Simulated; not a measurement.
# What PBE and CCSD(T) cost for AgPHF3

AgPHF3 has 6 atoms, and is taken here as neutral and with spin multiplicity 1. A run at the CCSD(T)/def2-TZVP level (176 basis functions) took 75 s, on 4 threads of an Arm Neoverse V2, building on an earlier run. Every run below took under five minutes.

Neighbour distances: Ag–P 2.38 Å, P–F 1.58 Å, Ag–H 1.64 Å. Single points, computed with an electronic-structure code. Settings: no search from other starts. Each one ran with 4 threads of an Arm Neoverse V2.

| Method | Basis | Energy (hartree) | Correlation energy (hartree) | HOMO–LUMO gap (eV) | Dipole (D) | Wall time | Notes |
| --- | --- | --- | --- | --- | --- | --- | --- |
| LDA | def2-TZVP (176 functions) | −785.33589 | – | 3.31 | – | 0.65 s | core potential; started from an earlier run |
| PBE-D4 | def2-TZVP (176 functions) | −788.31492 | – | 3.33 | 3.08 | 1.3 s | core potential; started from an earlier run; also forces |
| r²SCAN-D4 | def2-TZVP (176 functions) | −788.63870 | – | 3.67 | – | 2.4 s | core potential; started from an earlier run |
| HF | STO-3G (52 functions) | −5778.11108 | – | 10.41 | – | 0.25 s |  |
| HSE06-D4 | def2-TZVP (176 functions) | −788.29060 | – | 4.29 | – | 1.5 s | core potential; started from an earlier run |
| PBE0-D4 | def2-TZVP (176 functions) | −788.31029 | – | 5.07 | – | 1.4 s | core potential; started from an earlier run |
| r²SCANh-D4 | def2-TZVP (176 functions) | −788.59999 | – | 4.33 | – | 2.8 s | core potential; started from an earlier run |
| B2PLYP | def2-TZVP (176 functions) | −788.30333 | – | – | – | 3.0 s | 8 frozen orbitals; core potential; started from an earlier run |
| RPA@PBE | def2-TZVP (176 functions) | −787.91081 | −2.02030 | – | – | 2.9 s | 8 frozen orbitals; core potential; started from an earlier run |
| CCSD(T) | def2-TZVP (176 functions) | −787.40613 | −1.42646 | – | – | 75 s | 8 frozen orbitals; core potential; started from an earlier run |

No ratio to PBE-D4/def2-TZVP is drawn for the higher levels, since the runs differ in settings.

The CCSD(T)/def2-TZVP run was launched with `dft run in.yaml --threads 4 --pin off --events-out ev --progress --plain --max-ram 3916MiB`.

Times are wall-clock times, each measured once on a shared host, where other jobs can slow it. The times of the program are those of a development build of December 2026. Results belong to these settings; their convergence is not shown here.
